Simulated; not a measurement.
# C4H5PS: results and run times by method

C4H5PS (SMILES Cc1cscp1) has 11 atoms, and is taken here as neutral and with spin multiplicity 1. A run at the CCSD(T)/def2-SVP level (117 basis functions) took 15 s, on 2 threads of an Intel Xeon at 2.7 GHz. Every run below took under a minute.

Neighbour distances: C–S 1.72 to 1.73 Å, C–P 1.73 to 1.80 Å, C–C 1.38 to 1.51 Å, C–H 1.10 to 1.11 Å. Single points, computed with an electronic-structure code. Each one ran with 2 threads of an Intel Xeon at 2.7 GHz.
- MP2 (def2-TZVPP, 278 functions; 14 frozen orbitals): 11 s; energy −893.68139 hartree, correlation energy −0.97869 hartree
- CCSD(T) (def2-SVP, 117 functions; 14 frozen orbitals): 15 s; energy −893.14643 hartree, correlation energy −0.87346 hartree

No cost ratio is given, since the runs differ in settings.

Another geometry was used too. Neighbour distances: C–S 1.71 to 1.72 Å, C–P 1.70 to 1.79 Å, C–C 1.35 to 1.50 Å, C–H 1.08 to 1.09 Å. Single point, run with an electronic-structure code. Settings: def2-SVP (117 functions); no search from other starts. r²SCAN-D4 took 2.5 s on 2 threads of an Intel Xeon at 2.7 GHz. Result: energy −894.48087 hartree.

The CCSD(T)/def2-SVP run was launched with `dft run input.yaml --threads 2 --pin off --max-ram 4350MiB --events-out events.jsonl --progress --plain --runs-dir runs`.

Each time is the wall time of a single run on a host shared with other jobs, which makes it rough. The times of the program are those of a development build of December 2026. Unless noted, its times include a search for a lower state from other starts. The results hold for the settings shown, and need not be converged.
